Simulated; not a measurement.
# C2H7AlBFO: results and run times by method

C2H7AlBFO has 13 atoms, and is taken here as neutral and with spin multiplicity 1. A run at the CCSD(T)/def2-TZVPP level (295 basis functions) took 3.0 min, on 4 threads of an Intel Xeon 6975P-C (Granite Rapids).

Neighbour distances include: Al–F 1.86 Å, Al–C 2.06 Å, B–F 1.54 Å, C–O 1.31 Å. Single points, computed with an electronic-structure code. Each run used 4 threads of an Intel Xeon 6975P-C (Granite Rapids).

| Method | Basis | Energy (hartree) | Correlation energy (hartree) | HOMO–LUMO gap (eV) | Dipole (D) | Wall time | Notes |
| --- | --- | --- | --- | --- | --- | --- | --- |
| PBE-D4 | def2-TZVPP (295 functions) | −522.45375 | – | 3.87 | 4.04 | 1.9 s | also forces |
| r²SCAN-D4 | def2-TZVPP (295 functions) | −522.74595 | – | 4.40 | 4.13 | 3.2 s | also forces |
| B3LYP-D4 | def2-TZVPP (295 functions) | −522.96380 | – | 5.76 | 4.12 | 3.6 s | also forces |
| PBE0-D4 | def2-TZVPP (295 functions) | −522.49402 | – | 6.15 | – | 2.2 s |  |
| ωB97X-V | def2-TZVPP (295 functions) | −522.78788 | – | 10.86 | – | 5.5 s |  |
| B2PLYP | def2-TZVPP (295 functions) | −522.59221 | – | – | – | 4.4 s | 10 frozen orbitals |
| MP2 | def2-QZVPP (565 functions) | −521.96845 | −1.09235 | – | – | 20 s | 10 frozen orbitals |
| CCSD(T) | def2-TZVPP (295 functions) | −521.95542 | −1.09972 | – | – | 3.0 min | 10 frozen orbitals |

On like hardware and at like settings, r²SCAN-D4/def2-TZVPP took about 1.7 times as long as PBE-D4/def2-TZVPP, and B3LYP-D4/def2-TZVPP about 2.0 times. No ratio to PBE-D4/def2-TZVPP is drawn for the other higher levels, since the runs differ in settings.

The CCSD(T)/def2-TZVPP run was launched with `dft run in.yaml --threads 4 --pin off --events-out ev --progress --plain --max-ram 10444MiB`.

Each time is the wall time of a single run on a shared host, where other jobs can slow it. The program was a development build of December 2026, and later builds may differ in speed. Unless noted, its times include a search for a lower state from other starts. The results hold for the settings shown, and need not be converged.
